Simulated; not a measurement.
# How long does PBE0 take for Cu3F4?

Cu3F4 has 7 atoms, and is taken here with a charge of −1 and with spin multiplicity 3, which need not be its ground state. A run at the PBE0-D4/def2-TZVPD level (304 basis functions) finished in 36 s, on 4 threads of an Arm Neoverse V2. Every run below took under a minute.

Neighbour distances: Cu–Cu 2.51 Å, Cu–F 1.78 to 1.86 Å. Single points, run with an electronic-structure code. Settings: def2-TZVPD (304 functions); unrestricted; no search from other starts. Hardware for each run: 4 threads of an Arm Neoverse V2.
- PBE-D4 (started from an earlier run): 13 s; energy −5320.25449 hartree
- r²SCAN-D4 (started from an earlier run): 24 s; energy −5321.15136 hartree
- PBE0-D4: 36 s; energy −5320.20005 hartree

No ratio to PBE-D4 is drawn for r²SCAN-D4 or PBE0-D4, because of different settings or a start from an earlier run. The highest filled level lies above zero in at least one run, where the extra charge is then held only by the finite basis.

The PBE0-D4 run was launched with `dft run in.yaml --threads 4 --pin off --events-out ev --progress --plain --max-ram 4787MiB`.

Each time is the wall time of a single run on a host shared with other jobs, which makes it rough. The program was a development build of December 2026, and later builds may differ in speed. Results belong to these settings; their convergence is not shown here.
